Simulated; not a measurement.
# What PBE and CCSD(T) cost for MgAlH3O

MgAlH3O has 6 atoms, and is taken here as neutral and with spin multiplicity 1. A run at the CCSD(T)/def2-TZVPP level (147 basis functions) needed 9.0 s, on 2 threads of an Arm Neoverse V2.

Neighbour distances include: Mg–Al 2.61 Å, Al–O 1.83 Å, Mg–O 2.01 Å, Al–H 1.61 Å. Single points, run with an electronic-structure code. Settings: def2-TZVPP (147 functions). Each one ran with 2 threads of an Arm Neoverse V2.
- PBE-D4: 1.5 s; energy −519.25918 hartree
- r²SCAN-D4: 2.8 s; energy −519.50961 hartree
- B3LYP-D4: 2.1 s; energy −519.65835 hartree
- PBE0-D4: 1.8 s; energy −519.30019 hartree, HOMO–LUMO gap 4.14 eV
- ωB97M-V: 6.5 s; energy −519.54520 hartree
- CCSD(T) (7 frozen orbitals): 9.0 s; energy −518.77807 hartree, correlation energy −0.57267 hartree

With matching settings and hardware, r²SCAN-D4 took about 1.9 times as long as PBE-D4, ωB97M-V about 4.5 times and CCSD(T) about 6.2 times.

The CCSD(T) run was launched with `dft run in.yaml --threads 2 --pin off --events-out ev --progress --plain --max-ram 4352MiB`.

Each time is the wall time of a single run on a host shared with other jobs, which makes it rough. The times of the program are those of a development build of December 2026. Unless noted, its times include a search for a lower state from other starts. Results belong to these settings; their convergence is not shown here.
